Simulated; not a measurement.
Timings for CH6Cl2GeSi: r²SCAN, CCSD(T) and more

CH6Cl2GeSi (SMILES [CH3][GeH2][SiH](Cl)Cl) has 11 atoms, and is taken here as neutral and with spin multiplicity 1. A run at the CCSD(T)/def2-SVP level (130 basis functions) took 20 s, on 2 threads of an Arm Neoverse V2. Every run below took under a minute.

Neighbour distances include: Ge–Si 2.39 Å, Ge–C 1.97 Å, Si–Cl 2.08 to 2.09 Å, Ge–H 1.54 Å. Single points, run with an electronic-structure code. Hardware for each run: 2 threads of an Arm Neoverse V2.

Method   Basis                       Energy (hartree)  Correlation energy (hartree)  HOMO–LUMO gap (eV)  Dipole (D)  Wall time  Notes
PBE0     def2-SVPD (184 functions)   −3327.33279       –                             7.46                2.40        8.1 s      also forces
MP2      def2-TZVPP (289 functions)  −3325.76446       −0.93731                      –                   –           9.9 s      25 frozen orbitals
CCSD(T)  def2-SVP (130 functions)    −3324.91187       −0.81555                      –                   –           20 s       25 frozen orbitals

No ratio to PBE0/def2-SVPD is drawn for MP2/def2-TZVPP or CCSD(T)/def2-SVP, since the runs differ in settings.

Another geometry was used too. Neighbour distances include: Ge–Si 2.34 Å, Ge–C 1.97 Å, Si–Cl 2.02 Å, Ge–H 1.51 Å. Single point, computed with an electronic-structure code. Settings: def2-SVP (130 functions); no search from other starts. r²SCAN-D4 took 2.6 s on 2 threads of an Arm Neoverse V2. Result: energy −3327.93366 hartree.

The CCSD(T)/def2-SVP run was launched with:
    dft run input.yaml --threads 2 --pin off --max-ram 4350MiB --events-out events.jsonl --progress --plain --runs-dir runs

Times are wall-clock times, each measured once on a host shared with other jobs, which makes it rough. The program was a development build of December 2026, and later builds may differ in speed. Unless noted, its times include a search for a lower state from other starts. Results belong to these settings; their convergence is not shown here.
